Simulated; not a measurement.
C5H5OPS at 2 levels of theory: results, times and hardware

C5H5OPS (SMILES Oc1cc(S)ccp1) has 13 atoms, and is taken here as neutral and with spin multiplicity 1. A run at the r²SCAN-D4/def2-SVP level (145 basis functions) took 3.3 s, on 2 threads of an Arm Neoverse V2. Every run below took under ten seconds.

Neighbour distances include: C–S 1.77 Å, C–P 1.73 to 1.75 Å, C–O 1.36 Å, C–C 1.38 to 1.39 Å. Single points, computed with an electronic-structure code. Each one ran with 2 threads of an Arm Neoverse V2.

Method     Basis                     Energy (hartree)  HOMO–LUMO gap (eV)  Wall time  Notes
r²SCAN-D4  def2-SVP (145 functions)  −1007.66733       3.49                3.3 s      no search from other starts
HF         STO-3G (53 functions)     −993.82773        –                   0.30 s

No cost ratio is given, since the runs differ in settings.

The r²SCAN-D4/def2-SVP run was launched with:
    dft run input.yaml --threads 2 --pin off --max-ram 5220MiB --events-out events.jsonl --progress --plain --runs-dir runs

Times are wall-clock times, each measured once on a host shared with other jobs, which makes it rough. The program was a development build of December 2026, and later builds may differ in speed. Unless noted, its times include a search for a lower state from other starts. Results belong to these settings; their convergence is not shown here.
